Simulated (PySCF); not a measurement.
# YbNH3F3: results and run times by method

YbNH3F3 has 8 atoms, and is taken here with a charge of −1 and with spin multiplicity 1. A run at the B3LYP level (102 basis functions) finished in 17 s in PySCF, on 2 threads of an Intel Xeon at 2.5 GHz (Skylake/Cascade Lake), building on an earlier run. Every run below took under a minute.

Neighbour distances: Yb–F 2.18 Å, Yb–N 2.63 Å, N–H 1.02 Å. Single points with forces, computed with PySCF 2.14.0. Settings: Yb lcecp-0-SVP with ECP60, F def2-SVP, N def2-SVP, H def2-SVP (102 functions); density fitting; 14 f electrons in the core, outside the multiplicity; started from an earlier run. Hardware for each run: 2 threads of an Intel Xeon at 2.5 GHz (Skylake/Cascade Lake).
- revPBE: 19 s; energy −388.96766 hartree, HOMO–LUMO gap 3.80 eV
- B3LYP: 17 s; energy −389.06981 hartree, HOMO–LUMO gap 5.76 eV

No ratio is drawn from the two times, because of a start from an earlier run.

The B3LYP run was launched with `OMP_NUM_THREADS=2 python run.py`.

Each time is the wall time of a single run on a shared host, where other jobs can slow it. Results belong to these settings; their convergence is not shown here.
